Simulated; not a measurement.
# Timings for C4H10F3GeN: LDA, CCSD(T) and more

C4H10F3GeN (SMILES CC(C)(C)[NH][Ge]([F])([F])[F]) has 19 atoms, and is taken here as neutral and with spin multiplicity 1. A run at the CCSD(T)/def2-TZVPP level (436 basis functions) finished in 37 s, on one NVIDIA H100 GPU and 4 threads of an AMD EPYC 7R13 (Zen 3). Every run below took under a minute.

Neighbour distances include: Ge–F 1.71 to 1.72 Å, Ge–N 1.78 Å, C–N 1.47 Å, C–C 1.52 to 1.53 Å. Single points, computed with an electronic-structure code. Hardware for each run: one NVIDIA H100 GPU and 4 threads of an AMD EPYC 7R13 (Zen 3).

| Method | Basis | Energy (hartree) | Correlation energy (hartree) | HOMO–LUMO gap (eV) | Dipole (D) | Wall time | Notes |
| --- | --- | --- | --- | --- | --- | --- | --- |
| LDA | def2-TZVPP (436 functions) | −2583.10868 | – | 4.85 | – | 6.0 s |  |
| revPBE-D4 | def2-TZVPP (436 functions) | −2589.80852 | – | 5.09 | – | 2.9 s |  |
| B97M-V | def2-TZVPP (436 functions) | −2589.60544 | – | 5.71 | – | 5.5 s |  |
| r²SCAN-D4 | def2-TZVPP (436 functions) | −2589.85109 | – | 5.72 | 3.96 | 6.5 s | also forces |
| HSE06-D4 | def2-TZVPP (436 functions) | −2589.28511 | – | 6.76 | – | 3.1 s |  |
| PBE0-D4 | def2-TZVPP (436 functions) | −2589.31009 | – | 7.54 | – | 4.7 s |  |
| r²SCAN0-D4 | def2-TZVPP (436 functions) | −2589.77289 | – | 8.02 | – | 3.6 s |  |
| PBE-QIDH | def2-TZVPP (436 functions) | −2588.91809 | – | – | – | 5.0 s | 17 frozen orbitals |
| MP2 | def2-QZVPP (845 functions) | −2588.17093 | −2.30414 | – | – | 10 s | 17 frozen orbitals |
| RPA@PBE | def2-TZVPP (436 functions) | −2588.65252 | −2.97532 | – | – | 6.0 s | 17 frozen orbitals |
| CCSD(T) | def2-TZVPP (436 functions) | −2587.81858 | −2.01878 | – | – | 37 s | 17 frozen orbitals |

No ratio to LDA/def2-TZVPP is drawn for the higher levels, because of different settings or a GPU on a shared host.

The CCSD(T)/def2-TZVPP run was launched with `dft run in.yaml --threads 4 --pin off --events-out ev --progress --plain --max-ram 66560MiB --backend cuda --devices 0, --max-vram 37GiB`.

Times are wall-clock times, each measured once on a shared host, where other jobs can slow it. Other jobs may have used the GPU too. The program was a development build of December 2026, and later builds may differ in speed. Unless noted, its times include a search for a lower state from other starts. The results hold for the settings shown, and need not be converged.
